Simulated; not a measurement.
# How long does CCSD(T) take for C4H7B?

C4H7B has 12 atoms, and is taken here with a charge of +1 and with spin multiplicity 2. A run at the CCSD(T)/cc-pVDZ level (105 basis functions) finished in 3.9 min, on 1 thread of an Arm Neoverse V2. Every run below took under five minutes.

Neighbour distances: C–C 1.21 Å, B–C 1.53 to 1.56 Å, C–H 1.07 to 1.10 Å. Single points, run with an electronic-structure code. Settings: cc-pVDZ (105 functions); unrestricted. Hardware for each run: 1 thread of an Arm Neoverse V2.

| Method | Energy (hartree) | Correlation energy (hartree) | Wall time | Notes |
| --- | --- | --- | --- | --- |
| BLYP | −180.99525 | – | 17 s |  |
| PBE | −180.82751 | – | 18 s |  |
| r²SCAN | −180.97475 | – | 38 s |  |
| HF | −179.87735 | – | 12 s |  |
| B3LYP | −181.09423 | – | 20 s |  |
| CAM-B3LYP | −180.95998 | – | 26 s |  |
| PBE0 | −180.85239 | – | 23 s |  |
| MP2 | −180.43888 | −0.56154 | 12 s | 5 frozen orbitals |
| CCSD(T) | −180.52884 | −0.65149 | 3.9 min | 5 frozen orbitals |

No ratio to PBE is drawn for the higher levels, because of different settings or searches for a lower state. MP2 gives 86 % of the correlation energy of CCSD(T).

The CCSD(T) run was launched with `dft run input.yaml --threads 1 --pin off --max-ram 2610MiB --events-out events.jsonl --progress --plain --runs-dir runs`.

Each time is the wall time of a single run on a shared host, where other jobs can slow it. The times of the program are those of a development build of December 2026. Unless noted, its times include a search for a lower state from other starts. The results hold for the settings shown, and need not be converged.
